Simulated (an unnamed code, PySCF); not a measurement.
How long does CCSD(T) take for C5H7BCl2?

C5H7BCl2 (SMILES CC=CC=CB(Cl)Cl) has 15 atoms, and is taken here as neutral and with spin multiplicity 1. A run at the CCSD(T)/def2-SVP level (155 basis functions) needed 45 s in the unnamed code, on 4 threads of an Arm Neoverse V1.

Neighbour distances: B–Cl 1.73 to 1.74 Å, C–C 1.34 to 1.49 Å, B–C 1.54 Å, C–H 1.08 to 1.09 Å. TDDFT calculations with polarisability, run with PySCF 2.14.0 (with in-house routines). Settings: def2-SVPD (230 functions); density fitting. Each one ran with 1 thread of an Arm Neoverse V1.

Method  Lowest singlet excitation (eV)  HOMO–LUMO gap (eV)  Notes
LDA     3.92                            2.88                3 singlets
PBE0    4.26                            4.64                6 singlets and 2 triplets

Another geometry was used too. Neighbour distances: B–Cl 1.77 to 1.78 Å, C–C 1.36 to 1.49 Å, B–C 1.54 Å, C–H 1.10 to 1.11 Å. Single points, computed with the unnamed code. Each one ran with 4 threads of an Arm Neoverse V1.

Method   Basis                       Energy (hartree)  Correlation energy (hartree)  Wall time  Notes
MP2      def2-TZVPP (368 functions)  −1138.54532       −1.28719                      15 s       16 frozen orbitals
CCSD(T)  def2-SVP (155 functions)    −1137.84487       −1.13243                      45 s       16 frozen orbitals

No cost ratio is given, since the runs differ in settings.

Neighbour distances: B–Cl 1.73 to 1.74 Å, C–C 1.34 to 1.49 Å, B–C 1.54 Å, C–H 1.08 to 1.09 Å. Single point, computed with the unnamed code. Settings: def2-SVP (155 functions); no search from other starts. r²SCAN-D4 took 2.0 s on 4 threads of an Arm Neoverse V1. Result: energy −1139.41516 hartree.

The CCSD(T)/def2-SVP run was launched with:
    dft run input.yaml --threads 4 --pin off --max-ram 7830MiB --events-out events.jsonl --progress --plain --runs-dir runs

Each time is the wall time of a single run on a host shared with other jobs, which makes it rough. The unnamed code was a development build of December 2026, and later builds may differ in speed. Unless noted, its times include a search for a lower state from other starts. Results belong to these settings; their convergence is not shown here.
